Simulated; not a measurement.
How long does r²SCAN take for Si3H2?

Si3H2 has 5 atoms, and is taken here as neutral and with spin multiplicity 1. A run at the r²SCAN-D4/def2-SVP level (64 basis functions) took 0.80 s, on 1 thread of an Intel Xeon 6975P-C (Granite Rapids). Every run below took under ten seconds.

Neighbour distances: Si–Si 2.18 to 2.24 Å, Si–H 1.51 Å. No bond of normal length joins Si3H and H, which come within 2.04 Å. Single points, computed with an electronic-structure code. Each one ran with 1 thread of an Intel Xeon 6975P-C (Granite Rapids).

Method     Basis                    Energy (hartree)  HOMO–LUMO gap (eV)  Wall time  Notes
r²SCAN-D4  def2-SVP (64 functions)  −869.12628        0.68                0.80 s     no search from other starts
HF         STO-3G (29 functions)    −857.63834        –                   0.12 s

No ratio is drawn from the two times, since the runs differ in settings.

The r²SCAN-D4/def2-SVP run was launched with:
    dft run input.yaml --threads 1 --pin off --max-ram 2610MiB --events-out events.jsonl --progress --plain --runs-dir runs

Times are wall-clock times, each measured once on a shared host, where other jobs can slow it. The times of the program are those of a development build of December 2026. Unless noted, its times include a search for a lower state from other starts. Results belong to these settings; their convergence is not shown here.
